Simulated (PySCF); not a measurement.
# What BLYP and ωB97X cost for Hg2I2

Hg2I2 has 4 atoms, and is taken here as neutral and with spin multiplicity 1. A run at the ωB97X level (116 basis functions) needed 10 s in PySCF, on 2 threads of an Arm Neoverse V1, building on an earlier run. Every run below took under a minute.

Neighbour distances: Hg–I 2.61 Å. No bond of normal length joins HgI2 and Hg, which come within 3.72 Å. Single points with forces, computed with PySCF 2.14.0. Settings: Hg def2-SVP with ECP60, I def2-SVP with ECP28 (116 functions); density fitting; started from an earlier run. Hardware for each run: 2 threads of an Arm Neoverse V1.
- BLYP: 6.7 s; energy −902.33242 hartree, HOMO–LUMO gap 2.84 eV, dipole 0.36 D
- revPBE: 6.7 s; energy −902.72777 hartree, HOMO–LUMO gap 2.96 eV, dipole 0.44 D
- M06-L: 8.1 s; energy −903.01063 hartree, HOMO–LUMO gap 3.28 eV, dipole 0.64 D
- ωB97X: 10 s; energy −902.62920 hartree, HOMO–LUMO gap 8.62 eV, dipole 0.62 D

No ratio to BLYP is drawn for M06-L or ωB97X, because of a start from an earlier run.

The ωB97X run was launched with `OMP_NUM_THREADS=2 python run.py`.

Times are wall-clock times, each measured once on a host shared with other jobs, which makes it rough. Results belong to these settings; their convergence is not shown here.
